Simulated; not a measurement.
# Timings for C2H3MgNaO: HF and r²SCAN

C2H3MgNaO has 8 atoms, and is taken here as neutral and with spin multiplicity 1. A run at the r²SCAN-D4/def2-SVP level (90 basis functions) needed 4.8 s, on 1 thread of an Intel Xeon at 2.5 GHz (Skylake/Cascade Lake). Every run below took under ten seconds.

Neighbour distances include: Mg–O 1.80 Å, Na–O 2.06 Å, Mg–C 2.28 Å, Na–C 2.26 to 2.38 Å. Single points, run with an electronic-structure code. Each one ran with 1 thread of an Intel Xeon at 2.5 GHz (Skylake/Cascade Lake).
- r²SCAN-D4 (def2-SVP, 90 functions; no search from other starts): 4.8 s; energy −515.18330 hartree
- HF (STO-3G, 36 functions): 0.63 s; energy −507.30274 hartree

No ratio is drawn from the two times, since the runs differ in settings.

The r²SCAN-D4/def2-SVP run was launched with `dft run input.yaml --threads 1 --pin off --max-ram 2610MiB --events-out events.jsonl --progress --plain --runs-dir runs`.

Times are wall-clock times, each measured once on a shared host, where other jobs can slow it. The times of the program are those of a development build of December 2026. Unless noted, its times include a search for a lower state from other starts. The results hold for the settings shown, and need not be converged.
